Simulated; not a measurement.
# Timings for Ga48HO71: PBEsol and HSE06

The system is a supercell of composition Ga48HO71 with a charge of −1 per cell. A relaxation of the atoms at the HSE06 level (120 atoms, 1×1×1 shifted k mesh) finished in 74 s, on one NVIDIA GB200 GPU and 8 threads of an Arm Neoverse V2. Every run below took under five minutes.

Starting cell: 120 atoms, edges of 12.277, 9.142 and 11.621 Å, angles of 90°, 103.7° and 90°, 10.56 Å³ per atom. Relaxation of the atoms, computed with an electronic-structure code. Further output: populations and analysis of states. Settings: plane waves to 420 eV with PAW; a 1×1×1 shifted k mesh; no spin polarisation; symmetry off. HSE06 took 74 s on one NVIDIA GB200 GPU and 8 threads of an Arm Neoverse V2. Result: gap 0.81 eV.

At one k point in this cell, the results of HSE06 may be off.

Starting cell: 120 atoms, edges of 12.277, 9.142 and 11.621 Å, angles of 90°, 103.7° and 90°, 10.56 Å³ per atom. Its atoms' positions may differ from those above. Relaxation of the atoms, run with an electronic-structure code. Further output: populations. Settings: plane waves to 420 eV with PAW; a 1×1×1 shifted k mesh; no spin polarisation; symmetry off. PBEsol took 7.5 s on one NVIDIA GB200 GPU and 8 threads of an Arm Neoverse V2. Result: gap 0.65 eV.

The HSE06 run was launched with `dft run in.yaml --threads 8 --pin off --max-ram 118750MiB --runs-dir r --events-out ev --progress --plain --backend cuda --devices 0, --max-vram 170GiB`.

Each time is the wall time of a single run on a host shared with other jobs, which makes it rough. Other jobs may have used the GPU too. The times of the program are those of a development build of December 2026. Gaps lie between the cell's highest filled and lowest empty level on the k mesh. The results hold for the settings shown, and need not be converged.
